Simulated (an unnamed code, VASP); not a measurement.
The cost of calculations on Mg16SeS15

The system is a periodic cell of composition Mg16SeS15. A run at the HSE06 level (64 atoms, 1×1×1 k mesh) took 9.3 min in VASP, with 4 MPI ranks on a virtual AMD Turin.

Cell: 64 atoms, space group Cmmm, edges of 10.401 Å, angles of 90°, 17.58 Å³ per atom. Single points with forces and stress, run with VASP 6.6.1. Settings: no spin polarisation.

Method  Basis                    k mesh         Gap (eV)  Pressure (GPa)  Largest force (eV/Å)  Wall time  Hardware                                         Notes
PBEsol  PAW (Mg, S, Se), 500 eV  1×1×1 shifted  3.31      −0.2            0.012                 6.5 min    1 MPI rank, Intel Xeon 6975P-C (Granite Rapids)  symmetry off
HSE06   PAW (Mg, S, Se), 520 eV  1×1×1          3.63      0.5             0.027                 9.3 min    4 MPI ranks, virtual AMD Turin                   PRECFOCK = Fast

No ratio is drawn from the two times, since the runs differ in hardware and settings. The time of HSE06 includes a first step with PBE, which took 88 s. A busy host probably lengthened the run of HSE06.

The cell is the same as above. Single point with forces, populations and analysis of states, computed with the unnamed code. Settings: plane waves to 420 eV with PAW; a 1×1×1 k mesh; no spin polarisation. HSE06 result: gap 3.67 eV, largest force 0.017 eV/Å.

Each step of the HSE06 (VASP) run was launched with:
    mpirun -np 4 vasp_gam > vasp.out

Times are wall-clock times, each measured once on a host shared with other jobs, which makes it rough. Gaps are read on the k mesh, which can miss the band edges. Results belong to these settings; their convergence is not shown here.
